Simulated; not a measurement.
# How long does B2PLYP take for C5H6O2S?

C5H6O2S (SMILES Cc1oc(=S)oc1C) has 14 atoms, and is taken here as neutral and with spin multiplicity 1. A run at the B2PLYP/def2-TZVPP level needed 21 s, on 8 threads of an Intel Xeon at 2.5 GHz (Skylake/Cascade Lake).

Neighbour distances: C–S 1.62 Å, C–O 1.34 to 1.38 Å, C–C 1.33 to 1.47 Å, C–H 1.09 Å. Single points, run with an electronic-structure code. Settings: def2-TZVPP. Hardware for each run: 8 threads of an Intel Xeon at 2.5 GHz (Skylake/Cascade Lake).

| Method | Energy (hartree) | Wall time | Notes |
| --- | --- | --- | --- |
| LDA | −738.71542 | 6.1 s |  |
| PBE-D4 | −742.36092 | 5.1 s |  |
| r²SCAN-D4 | −742.71292 | 7.7 s |  |
| B3LYP-D4 | −742.95790 | 8.3 s |  |
| PBE0-D4 | −742.40207 | 10 s |  |
| ωB97M-V | −742.77724 | 20 s |  |
| B2PLYP | −742.52189 | 21 s | 12 frozen orbitals |

On like hardware and at like settings, r²SCAN-D4 took about 1.5 times as long as PBE-D4, ωB97M-V about 3.9 times and B2PLYP about 4.0 times.

The B2PLYP run was launched with `dft run input.yaml --threads 8 --pin off --max-ram 22528MiB --backend cpu --events-out ev --progress --plain --runs-dir out`.

Each time is the wall time of a single run on a shared host, where other jobs can slow it. The times of the program are those of a development build of December 2026. Unless noted, its times include a search for a lower state from other starts. The results hold for the settings shown, and need not be converged.
